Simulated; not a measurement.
# Si2SbPH6: results and run times by method

Si2SbPH6 (SMILES [SiH3][SiH2][PH]#[Sb]) has 10 atoms, and is taken here as neutral and with spin multiplicity 1. A run at the r²SCAN-D4/def2-SVP level (110 basis functions) took 1.8 s, on 2 threads of an Intel Xeon 6975P-C (Granite Rapids). Every run below took under ten seconds.

Neighbour distances include: Sb–P 2.48 Å, Si–P 2.24 Å, Si–Si 2.32 Å, P–H 1.38 Å. Single points, computed with an electronic-structure code. Each run used 2 threads of an Intel Xeon 6975P-C (Granite Rapids).
- r²SCAN-D4 (def2-SVP, 110 functions; no search from other starts; core potential): 1.8 s; energy −1163.86893 hartree
- HF (STO-3G, 60 functions): 0.78 s; energy −7162.95019 hartree

No ratio is drawn from the two times, since the runs differ in settings.

The r²SCAN-D4/def2-SVP run was launched with `dft run input.yaml --threads 2 --pin off --max-ram 4350MiB --events-out events.jsonl --progress --plain --runs-dir runs`.

Each time is the wall time of a single run on a shared host, where other jobs can slow it. The program was a development build of December 2026, and later builds may differ in speed. Unless noted, its times include a search for a lower state from other starts. Results belong to these settings; their convergence is not shown here.
